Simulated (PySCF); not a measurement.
# Timings for C8H6FN: PBE, B3LYP and more

C8H6FN (SMILES Fc1ccc2[nH]ccc2c1) has 16 atoms, and is taken here as neutral and with spin multiplicity 1. An NMR calculation at the B3LYP/pcSseg-1 level (200 basis functions) needed 48 s in PySCF, on 1 thread of an Intel Xeon at 2.3 GHz. Every run below took under five minutes.

Neighbour distances include: C–F 1.36 Å, C–N 1.36 to 1.37 Å, C–C 1.36 to 1.42 Å, N–H 1.01 Å. NMR calculations, computed with PySCF 2.14.0 (with in-house routines). Settings: pcSseg-1 (200 functions); density fitting. Each one ran with 1 thread of an Intel Xeon at 2.3 GHz.
- PBE: 67 s; mean C shielding 58.0 ppm, mean H shielding 24.48 ppm, HOMO–LUMO gap 3.84 eV
- B3LYP: 48 s; mean C shielding 54.1 ppm, mean H shielding 24.62 ppm, HOMO–LUMO gap 5.27 eV
- PBE0: 42 s; mean C shielding 60.0 ppm, mean H shielding 24.38 ppm, HOMO–LUMO gap 5.64 eV

With matching settings and hardware, PBE0 took about 0.62 times as long as PBE. A ratio under one can come from fewer iterations or a quieter host. No ratio to PBE is drawn for B3LYP, because of possibly different loads on the hosts.

Times are wall-clock times, each measured once on a host shared with other jobs, which makes it rough. The results hold for the settings shown, and need not be converged.
